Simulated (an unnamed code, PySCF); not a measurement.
# How long does CCSD(T) take for SF?

SF has 2 atoms, and is taken here with a charge of +1 and with spin multiplicity 3, which need not be its ground state. A run at the CCSD(T)/def2-QZVPP level (127 basis functions) took 4.0 s in the unnamed code, on 4 threads of an Arm Neoverse V1. Every run below took under ten minutes.

Neighbour distances: S–F 1.50 Å. Single points, run with the unnamed code.

| Method | Basis | Energy (hartree) | Correlation energy (hartree) | Wall time | Hardware | Notes |
| --- | --- | --- | --- | --- | --- | --- |
| PBE | cc-pVDZ (32 functions) | −497.32435 | – | 1.1 s | 1 thread, Intel Xeon at 2.5 GHz | unrestricted |
| revPBE | cc-pVDZ (32 functions) | −497.48452 | – | 1.2 s | 1 thread, Intel Xeon at 2.5 GHz | unrestricted |
| r²SCAN | cc-pVDZ (32 functions) | −497.51457 | – | 2.6 s | 1 thread, Intel Xeon at 2.5 GHz | unrestricted |
| HF | cc-pVDZ (32 functions) | −496.56381 | – | 0.49 s | 1 thread, Intel Xeon at 2.5 GHz | unrestricted |
| B3LYP | cc-pVDZ (32 functions) | −497.59718 | – | 1.7 s | 1 thread, Intel Xeon at 2.5 GHz | unrestricted |
| PBE0 | cc-pVDZ (32 functions) | −497.34931 | – | 1.4 s | 1 thread, Intel Xeon at 2.5 GHz | unrestricted |
| ωB97M-V | cc-pVDZ (32 functions) | −497.53836 | – | 4.8 s | 1 thread, Intel Xeon at 2.5 GHz | unrestricted |
| B2PLYP | cc-pVDZ (32 functions) | −497.38002 | – | 1.8 s | 1 thread, Intel Xeon at 2.5 GHz | 6 frozen orbitals; unrestricted |
| MP2 | 6-31G (22 functions) | −497.66374 | −0.16365 | 0.15 s | 1 thread, Arm Neoverse V1 | 6 frozen orbitals; restricted open-shell; scalar-relativistic |
| RPA@PBE | cc-pVDZ (32 functions) | −496.98485 | −0.44878 | 1.8 s | 1 thread, Intel Xeon at 2.5 GHz | 6 frozen orbitals; unrestricted |
| SC-NEVPT2(6,4) | cc-pVDZ (32 functions) | −496.84828 | – | 1.5 s | 1 thread, Intel Xeon at 2.5 GHz | restricted open-shell |
| CCSD(T) | cc-pVDZ (32 functions) | −496.86626 | −0.30245 | 1.6 s | 1 thread, Intel Xeon at 2.5 GHz | 6 frozen orbitals; unrestricted |
| CCSD(T) | def2-QZVPP (127 functions) | −497.08033 | −0.42873 | 4.0 s | 4 threads, Arm Neoverse V1 | 6 frozen orbitals; unrestricted |
| CCSDT | STO-3G (14 functions) | −490.97526 | −0.06704 | 0.27 s | 1 thread, Arm Neoverse V1 | 6 frozen orbitals; unrestricted |
| CCSDT(Q) | cc-pVDZ (32 functions) | −496.86776 | −0.30395 | 18 s | 1 thread, Intel Xeon at 2.5 GHz | 6 frozen orbitals; unrestricted |
| CCSDTQ | 6-31G (22 functions) | −496.62521 | −0.16784 | 53 s | 1 thread, Arm Neoverse V1 | 6 frozen orbitals; unrestricted |
| full CI | 6-31G (22 functions) | −496.62521 | – | 5.1 min | 1 thread, Arm Neoverse V1 | 6 frozen orbitals; restricted open-shell |

No ratio to PBE/cc-pVDZ is drawn for the higher levels, because of different hardware or settings or searches for a lower state. CCSDT(Q)/cc-pVDZ lies 1.50 millihartree below CCSD(T)/cc-pVDZ.

Neighbour distances: S–F 1.50 Å. Single points, run with PySCF 2.14.0. Settings: def2-TZVPP (73 functions); unrestricted; density fitting. Each run used 1 thread of an Intel Xeon 6975P-C (Granite Rapids).

| Method | Energy (hartree) | Correlation energy (hartree) | Notes |
| --- | --- | --- | --- |
| PBE-D4 | −497.39114 | – |  |
| r²SCAN-D4 | −497.58261 | – |  |
| ωB97M-V | −497.60456 | – |  |
| B2PLYP | −497.47413 | – | 6 frozen orbitals |
| CCSD(T) | −497.03107 | −0.39635 | 6 frozen orbitals |

The CCSD(T)/def2-QZVPP run was launched with `dft run in.yaml --threads 4 --pin off --events-out ev --progress --plain --max-ram 9574MiB`.

Each time is the wall time of a single run on a shared host, where other jobs can slow it. The unnamed code was a development build of December 2026, and later builds may differ in speed. Unless noted, its times include a search for a lower state from other starts. Results belong to these settings; their convergence is not shown here.
